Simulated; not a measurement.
# ZrH2Cl2F2 at 2 levels of theory: results, times and hardware

ZrH2Cl2F2 has 7 atoms, and is taken here as neutral and with spin multiplicity 1. A geometry optimisation at the PBE0/def2-SVP level (105 basis functions) needed 94 s, on 2 threads of an Arm Neoverse V1. Every run below took under five minutes.

Neighbour distances at the start: Zr–Cl 2.33 Å, Zr–F 1.88 Å, Zr–H 1.85 Å, Cl–H 1.34 Å. No bond of normal length joins ZrHClF2 and HCl, which come within 1.86 Å. Geometry optimisation, computed with an electronic-structure code. Settings: def2-SVP (105 functions); core potential. PBE0 took 94 s on 2 threads of an Arm Neoverse V1. Result: energy −1167.68912 hartree, dipole 0.09 D.

Neighbour distances at the start: Zr–Cl 2.34 Å, Zr–F 1.89 Å, Zr–H 1.85 Å, Cl–H 1.34 Å. No bond of normal length joins ZrHClF2 and HCl, which come within 1.86 Å. Geometry optimisation, computed with an electronic-structure code. Settings: def2-SVP (105 functions); core potential. r²SCAN-D4 took 57 s on 4 threads of an AMD EPYC 7R32 (Zen 2). Result: energy −1168.08962 hartree, dipole 0.16 D.

The PBE0 run was launched with `dft run input.yaml --threads 2 --pin off --max-ram 3072MiB --backend cpu --events-out ev --progress --plain --runs-dir out`.

Times are wall-clock times, each measured once on a shared host, where other jobs can slow it. The times of the program are those of a development build of December 2026. Unless noted, its times include a search for a lower state from other starts. The results hold for the settings shown, and need not be converged.
